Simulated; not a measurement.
# CH3ClZn at 6 levels of theory: results, times and hardware

CH3ClZn has 6 atoms, and is taken here as neutral and with spin multiplicity 1. A run at the CCSD(T)/def2-TZVPP level (179 basis functions) finished in 30 s, on 2 threads of an Arm Neoverse V2. Every run below took under a minute.

Neighbour distances: Zn–C 1.89 Å, C–Cl 1.54 Å, Zn–H 1.53 Å, Cl–H 1.49 Å. Single points, computed with an electronic-structure code. Settings: def2-TZVPP (179 functions). Each run used 2 threads of an Arm Neoverse V2.

| Method | Energy (hartree) | Correlation energy (hartree) | HOMO–LUMO gap (eV) | Wall time | Notes |
| --- | --- | --- | --- | --- | --- |
| PBE-D4 | −2278.72627 | – | – | 2.0 s |  |
| r²SCAN-D4 | −2279.15119 | – | – | 5.5 s |  |
| B3LYP-D4 | −2279.28784 | – | – | 3.2 s |  |
| PBE0-D4 | −2278.76174 | – | 4.14 | 3.4 s |  |
| ωB97M-V | −2279.04682 | – | – | 12 s |  |
| CCSD(T) | −2277.50205 | −0.95708 | – | 30 s | 15 frozen orbitals |

At the same numerical settings on the same kind of machine, r²SCAN-D4 took about 2.8 times as long as PBE-D4, ωB97M-V about 5.8 times and CCSD(T) about 15 times.

The CCSD(T) run was launched with `dft run in.yaml --threads 2 --pin off --events-out ev --progress --plain --max-ram 4352MiB`.

Times are wall-clock times, each measured once on a shared host, where other jobs can slow it. The program was a development build of December 2026, and later builds may differ in speed. Unless noted, its times include a search for a lower state from other starts. The results hold for the settings shown, and need not be converged.
